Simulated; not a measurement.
# How long does CCSD(T) take for C2H5AlOS?

C2H5AlOS (SMILES C=[C](S)[AlH][OH]) has 10 atoms, and is taken here as neutral and with spin multiplicity 1. A run at the CCSD(T)/def2-TZVPP level (247 basis functions) needed 75 s, on 4 threads of an Intel Xeon at 2.8 GHz. Every run below took under five minutes.

Neighbour distances include: C–S 1.76 Å, Al–O 1.69 Å, Al–C 1.94 Å, C–C 1.34 Å. Single points, run with an electronic-structure code. Hardware for each run: 4 threads of an Intel Xeon at 2.8 GHz.

| Method | Basis | Energy (hartree) | Correlation energy (hartree) | HOMO–LUMO gap (eV) | Dipole (D) | Wall time | Notes |
| --- | --- | --- | --- | --- | --- | --- | --- |
| LDA | def2-TZVPP (247 functions) | −791.48152 | – | 3.26 | – | 1.4 s |  |
| revPBE-D4 | def2-TZVPP (247 functions) | −795.03331 | – | 3.39 | – | 1.9 s |  |
| B97M-V | def2-TZVPP (247 functions) | −795.00705 | – | 3.71 | – | 7.0 s |  |
| r²SCAN-D4 | def2-TZVPP (247 functions) | −795.04729 | – | 3.74 | 1.92 | 3.8 s | also forces |
| CAM-B3LYP-D4 | def2-TZVPP (247 functions) | −795.13812 | – | 7.42 | – | 3.4 s |  |
| HSE06-D4 | def2-TZVPP (247 functions) | −794.73551 | – | 4.43 | – | 3.2 s |  |
| PBE0-D4 | def2-TZVPP (247 functions) | −794.75737 | – | 5.20 | – | 2.9 s |  |
| PBE-QIDH | def2-TZVPP (247 functions) | −794.55449 | – | – | – | 5.5 s | 13 frozen orbitals |
| MP2 | def2-QZVPP (461 functions) | −793.98421 | −0.87991 | – | – | 23 s | 13 frozen orbitals |
| RPA@PBE | def2-TZVPP (247 functions) | −794.36386 | −1.34540 | – | – | 6.0 s | 13 frozen orbitals |
| CCSD(T) | def2-TZVPP (247 functions) | −793.97454 | −0.89607 | – | – | 75 s | 13 frozen orbitals |

On like hardware and at like settings, PBE-QIDH/def2-TZVPP took about 4.1 times as long as LDA/def2-TZVPP, RPA@PBE/def2-TZVPP about 4.4 times and CCSD(T)/def2-TZVPP about 55 times. No ratio to LDA/def2-TZVPP is drawn for r²SCAN-D4/def2-TZVPP or MP2/def2-QZVPP, since the runs differ in settings.

The CCSD(T)/def2-TZVPP run was launched with `dft run in.yaml --threads 4 --pin off --events-out ev --progress --plain --max-ram 10444MiB`.

Each time is the wall time of a single run on a host shared with other jobs, which makes it rough. The program was a development build of December 2026, and later builds may differ in speed. Unless noted, its times include a search for a lower state from other starts. The results hold for the settings shown, and need not be converged.
